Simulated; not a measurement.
# Timings for C10H19GeN: PBE, PBE0 and more

C10H19GeN has 31 atoms, and is taken here with a charge of +1 and with spin multiplicity 2. A run at the PBE0-D4/def2-SVP level (281 basis functions) finished in 19 s, on 4 threads of an Intel Xeon at 2.6 GHz. Every run below took under a minute.

Neighbour distances include: Ge–N 1.86 Å, Ge–C 1.96 to 1.97 Å, C–N 1.47 Å, C–C 1.35 to 1.54 Å. Single points, computed with an electronic-structure code. Settings: def2-SVP (281 functions); unrestricted; no search from other starts. Each one ran with 4 threads of an Intel Xeon at 2.6 GHz.

| Method | Energy (hartree) | Wall time | Notes |
| --- | --- | --- | --- |
| PBE-D4 | −2522.43108 | 14 s | started from an earlier run |
| revPBE-D4 | −2523.12498 | 13 s | started from an earlier run |
| PBE0-D4 | −2522.54470 | 19 s |  |

No ratio to PBE-D4 is drawn for PBE0-D4, since the runs differ in settings.

The PBE0-D4 run was launched with `dft run in.yaml --threads 4 --pin off --events-out ev --progress --plain --max-ram 6963MiB`.

Each time is the wall time of a single run on a host shared with other jobs, which makes it rough. The times of the program are those of a development build of December 2026. The results hold for the settings shown, and need not be converged.
